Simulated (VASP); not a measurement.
# Mg3SeS2 at 2 levels of theory: results, times and hardware

The system is a crystal of composition Mg3SeS2. A run at the r²SCAN level (6 atoms, 12×12×4 k mesh) took 15 min in VASP, with 1 MPI rank on an AMD EPYC (Zen 5).

Cell: 6 atoms, space group P-3m1, edges of 3.764, 3.764 and 9.224 Å, angles of 90°, 90° and 120°, 18.86 Å³ per atom. Single points with forces and stress, computed with VASP 6.6.1. Settings: a 12×12×4 k mesh; no spin polarisation. Hardware for each run: 1 MPI rank on an AMD EPYC (Zen 5).

| Method | Basis | Gap (eV) | Pressure (GPa) | Largest force (eV/Å) | Wall time | Notes |
| --- | --- | --- | --- | --- | --- | --- |
| PBE | PAW (Mg, S, Se), 600 eV | 1.95 | −0.2 | 0.005 | 2.2 min |  |
| r²SCAN | PAW (Mg, S, Se), 660 eV | 2.59 | −1.6 | 0.038 | 15 min | also fields on a grid |

No ratio is drawn from the two times, since the runs differ in settings. The time of r²SCAN includes a first step with PBE, which took 2.3 min.

Each step of the r²SCAN run was launched with `mpirun -np 1 vasp_std > vasp.out`.

Each time is the wall time of a single run on a host shared with other jobs, which makes it rough. Gaps are read on the k mesh, which can miss the band edges. Results belong to these settings; their convergence is not shown here.
